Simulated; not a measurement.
# The cost of calculations on AlBSi2H8O

AlBSi2H8O (SMILES [BH2][Al]([SiH3])[O][SiH3]) has 13 atoms, and is taken here as neutral and with spin multiplicity 1. A run at the CCSD(T)/def2-TZVPP level (300 basis functions) needed 4.3 min, on 4 threads of an Arm Neoverse V1.

Neighbour distances include: Al–Si 2.46 Å, Si–O 1.62 Å, Al–O 1.69 Å, Al–B 2.12 Å. Single points, computed with an electronic-structure code. Each one ran with 4 threads of an Arm Neoverse V1.

| Method | Basis | Energy (hartree) | Correlation energy (hartree) | HOMO–LUMO gap (eV) | Dipole (D) | Wall time | Notes |
| --- | --- | --- | --- | --- | --- | --- | --- |
| PBE-D4 | def2-TZVPP (300 functions) | −925.83064 | – | 2.37 | 0.77 | 3.8 s | also forces |
| r²SCAN-D4 | def2-TZVPP (300 functions) | −926.26689 | – | 2.94 | 0.79 | 8.0 s | also forces |
| B3LYP-D4 | def2-TZVPP (300 functions) | −926.50434 | – | 4.08 | 0.81 | 8.5 s | also forces |
| PBE0-D4 | def2-TZVPP (300 functions) | −925.92736 | – | 4.45 | – | 4.9 s |  |
| ωB97X-V | def2-TZVPP (300 functions) | −926.24630 | – | 8.87 | – | 13 s |  |
| B2PLYP | def2-TZVPP (300 functions) | −925.96806 | – | – | – | 8.5 s | 17 frozen orbitals |
| MP2 | def2-QZVPP (564 functions) | −924.85837 | −0.70538 | – | – | 32 s | 17 frozen orbitals |
| CCSD(T) | def2-TZVPP (300 functions) | −924.87412 | −0.75182 | – | – | 4.3 min | 17 frozen orbitals |

On like hardware and at like settings, r²SCAN-D4/def2-TZVPP took about 2.1 times as long as PBE-D4/def2-TZVPP, and B3LYP-D4/def2-TZVPP about 2.3 times. No ratio to PBE-D4/def2-TZVPP is drawn for the other higher levels, since the runs differ in settings.

The CCSD(T)/def2-TZVPP run was launched with `dft run in.yaml --threads 4 --pin off --events-out ev --progress --plain --max-ram 10444MiB`.

Each time is the wall time of a single run on a shared host, where other jobs can slow it. The program was a development build of December 2026, and later builds may differ in speed. Unless noted, its times include a search for a lower state from other starts. The results hold for the settings shown, and need not be converged.
